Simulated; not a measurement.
# BH2TeO at 6 levels of theory: results, times and hardware

BH2TeO has 5 atoms, and is taken here with a charge of −1 and with spin multiplicity 1. A run at the CCSD(T)/def2-TZVPPD level (170 basis functions) took 72 s, on 2 threads of an Arm Neoverse V2. Every run below took under five minutes.

Neighbour distances: Te–O 1.84 Å, B–Te 2.22 Å, Te–H 1.72 Å, B–H 1.24 Å. Single points, run with an electronic-structure code. Settings: def2-TZVPPD (170 functions); core potential. Each one ran with 2 threads of an Arm Neoverse V2.

| Method | Energy (hartree) | Correlation energy (hartree) | HOMO–LUMO gap (eV) | Wall time | Notes |
| --- | --- | --- | --- | --- | --- |
| PBE-D4 | −369.11953 | – | – | 1.8 s |  |
| r²SCAN-D4 | −369.28522 | – | – | 4.4 s |  |
| B3LYP-D4 | −369.33864 | – | – | 2.8 s |  |
| PBE0-D4 | −369.12693 | – | 2.84 | 2.7 s |  |
| ωB97M-V | −369.16231 | – | – | 10 s |  |
| CCSD(T) | −368.46080 | −0.85777 | – | 72 s | 6 frozen orbitals |

On like hardware and at like settings, r²SCAN-D4 took about 2.4 times as long as PBE-D4, ωB97M-V about 5.5 times and CCSD(T) about 40 times.

The CCSD(T) run was launched with `dft run in.yaml --threads 2 --pin off --events-out ev --progress --plain --max-ram 4352MiB`.

Times are wall-clock times, each measured once on a shared host, where other jobs can slow it. The program was a development build of December 2026, and later builds may differ in speed. Unless noted, its times include a search for a lower state from other starts. Results belong to these settings; their convergence is not shown here.
